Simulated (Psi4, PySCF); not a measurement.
# What PBE cost for CH4NSi

CH4NSi has 7 atoms, and is taken here with a charge of +1 and with spin multiplicity 1.

Neighbour distances include: Si–C 1.83 Å, C–N 1.29 Å, Si–H 1.45 Å, N–H 1.02 Å. Single points with forces, computed with Psi4 1.11. Settings: def2-SVPD (96 functions).
- PBE: 24 s on 1 thread of an Intel Xeon Platinum 8488C (Sapphire Rapids); energy −383.96058 hartree, HOMO–LUMO gap 1.28 eV
- TPSS: 50 s on 1 thread of an Intel Xeon Platinum 8488C (Sapphire Rapids); energy −384.27496 hartree, HOMO–LUMO gap 1.59 eV
- M06-2X: 35 s on 1 thread of an Intel Xeon 6975P-C (Granite Rapids); energy −384.16431 hartree, HOMO–LUMO gap 6.00 eV

No ratio to PBE is drawn for TPSS or M06-2X, since the runs differ in hardware or settings.

The geometry is the same as above. Single point with forces, run with PySCF 2.14.0. Settings: 6-31G (39 functions), MP2 (7 frozen orbitals). Result: energy −383.37702 hartree, correlation energy −0.24057 hartree.

The MP2/6-31G run was launched with `OMP_NUM_THREADS=1 python job.py`.

Each time is the wall time of a single run on a host shared with other jobs, which makes it rough. The results hold for the settings shown, and need not be converged.
